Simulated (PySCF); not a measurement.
# What PBE and PBE0 cost for C5H10Be

C5H10Be has 16 atoms, and is taken here with a charge of +2 and with spin multiplicity 1. A run at the PBE0-D3(BJ)/def2-TZVP level (234 basis functions) finished in 30 s in PySCF, on 1 thread of an Arm Neoverse N1. Every run below took under a minute.

Neighbour distances: C–C 1.43 to 1.55 Å, Be–C 1.66 to 1.86 Å, C–H 1.10 to 1.18 Å. Single points, run with PySCF 2.14.0 (with in-house routines). Settings: def2-TZVP (234 functions); density fitting. Each one ran with 1 thread of an Arm Neoverse N1.

| Method | Energy (hartree) | HOMO–LUMO gap (eV) | Wall time | Notes |
| --- | --- | --- | --- | --- |
| PBE-D3(BJ) | −210.29600 | 3.22 | 40 s |  |
| B97-2 | −210.53060 | 5.13 | 20 s |  |
| PBE0-D3(BJ) | −210.33287 | 5.33 | 30 s | also fields on a grid |

With matching settings and hardware, B97-2 took about 0.51 times as long as PBE-D3(BJ). A ratio under one can come from fewer iterations or a quieter host. No ratio to PBE-D3(BJ) is drawn for PBE0-D3(BJ), since the runs differ in settings.

Each time is the wall time of a single run on a shared host, where other jobs can slow it. The results hold for the settings shown, and need not be converged.
